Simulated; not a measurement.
# What HF and MP2 cost for LiH2

LiH2 has 3 atoms, and is taken here with a charge of −1 and with spin multiplicity 1. A run at the MP2/aug-cc-pVTZ level (92 basis functions) took 3.1 s, on 1 thread of an Intel Xeon at 2.5 GHz (Skylake/Cascade Lake). Every run below took under ten seconds.

Neighbour distances: Li–H 1.33 Å. No bond of normal length joins H and LiH, which come within 2.95 Å. Single points with forces, computed with an electronic-structure code. Settings: aug-cc-pVTZ (92 functions).
- HF: 0.14 s on 1 thread of an Intel Xeon 6975P-C (Granite Rapids); energy −8.51202 hartree
- MP2: 3.1 s on 1 thread of an Intel Xeon at 2.5 GHz (Skylake/Cascade Lake); energy −8.58438 hartree, correlation energy −0.07237 hartree

No ratio is drawn from the two times, since the runs differ in hardware. A busy host probably lengthened the run of MP2.

Neighbour distances at the start: Li–H 1.55 Å. No bond of normal length joins LiH and H, which come within 0.82 Å. Geometry optimisation, computed with an electronic-structure code. Settings: def2-TZVPD (35 functions); no search from other starts. PBE0-D4 took 1.4 s on 4 threads of an Arm Neoverse V2. Result: energy −8.65199 hartree, HOMO–LUMO gap 1.89 eV.

The highest filled level lies above zero in at least one run, where the extra charge is then held only by the finite basis.

The MP2/aug-cc-pVTZ run was launched with `dft run input.yaml --threads 1 --pin off --max-ram 2560MiB --backend cpu --events-out ev --progress --plain --runs-dir out`.

Times are wall-clock times, each measured once on a host shared with other jobs, which makes it rough. The program was a development build of December 2026, and later builds may differ in speed. Unless noted, its times include a search for a lower state from other starts. The results hold for the settings shown, and need not be converged.
